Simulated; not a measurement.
# How long does CCSD(T) take for C2H5B?

C2H5B has 8 atoms, and is taken here as neutral and with spin multiplicity 1. A run at the CCSD(T)/def2-TZVP level (123 basis functions) needed 9.9 s, on 1 thread of an Arm Neoverse V2. Every run below took under a minute.

Neighbour distances: C–C 1.54 Å, B–C 1.54 Å, C–H 1.10 to 1.11 Å. Single points, computed with an electronic-structure code. Settings: def2-TZVP (123 functions). Each run used 1 thread of an Arm Neoverse V2.

| Method | Energy (hartree) | Correlation energy (hartree) | Wall time | Notes |
| --- | --- | --- | --- | --- |
| PBE | −103.81717 | – | 1.6 s |  |
| SVWN5 | −102.92574 | – | 0.94 s |  |
| r²SCAN | −103.90338 | – | 3.3 s |  |
| HF | −103.25477 | – | 0.64 s |  |
| B3LYP | −103.99153 | – | 1.9 s |  |
| PBE0-D4 | −103.84278 | – | 1.8 s |  |
| ωB97M-V | −103.92050 | – | 7.2 s |  |
| B2PLYP | −103.87109 | – | 3.9 s | 3 frozen orbitals |
| MP2 | −103.66255 | −0.40777 | 1.2 s | 3 frozen orbitals |
| CCSD(T) | −103.72519 | −0.47041 | 9.9 s | 3 frozen orbitals |

On like hardware and at like settings, ωB97M-V took about 2.2 times as long as r²SCAN, B2PLYP about 1.2 times and MP2 about 0.35 times. A ratio under one can come from fewer iterations or a quieter host. No ratio to r²SCAN is drawn for CCSD(T), since the runs differ in settings. MP2 gives 87 % of the correlation energy of CCSD(T).

The CCSD(T) run was launched with `dft run run.yaml --threads 1 --pin off --max-ram 3480MiB --events-out events.jsonl --progress --plain --runs-dir runs`.

Times are wall-clock times, each measured once on a host shared with other jobs, which makes it rough. The program was a development build of December 2026, and later builds may differ in speed. Unless noted, its times include a search for a lower state from other starts. The results hold for the settings shown, and need not be converged.
